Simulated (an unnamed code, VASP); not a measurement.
# RhAu3As2 at 2 levels of theory: results, times and hardware

The system is a crystal of composition RhAu3As2. A relaxation of cell and atoms at the r²SCAN+rVV10 level (6 atoms, 6×6×6 k mesh) finished in 87 min in VASP, with 1 MPI rank on an Intel Xeon.

Starting cell: 6 atoms, space group Immm, edges of 5.502 Å, angles of 127.4°, 122.5° and 81.6°, 17.90 Å³ per atom. Relaxation of cell and atoms, computed with VASP 6.6.1. Settings: plane waves to 550 eV with PAW (As, Au, Rh_pv); a 6×6×6 k mesh; no spin polarisation. r²SCAN+rVV10 took 87 min with 1 MPI rank on an Intel Xeon. Result: relaxed volume 18.23 Å³/atom, no gap.

The time of r²SCAN+rVV10 includes a first relaxation with PBE, which took 17 min.

Starting cell: 6 atoms, space group Immm, edges of 7.786 Å, angles of 150.4°, 146.5° and 45.3°, 21.37 Å³ per atom. Relaxation of cell and atoms, run with the unnamed code. Settings: plane waves to 420 eV with PAW; an 8×8×8 k mesh; no spin polarisation; PBEsol. Result: relaxed volume 18.05 Å³/atom, no gap.

Each step of the r²SCAN+rVV10 run was launched with `mpirun -np 1 vasp_std > vasp.out`.

Each time is the wall time of a single run on a host shared with other jobs, which makes it rough. Results belong to these settings; their convergence is not shown here.
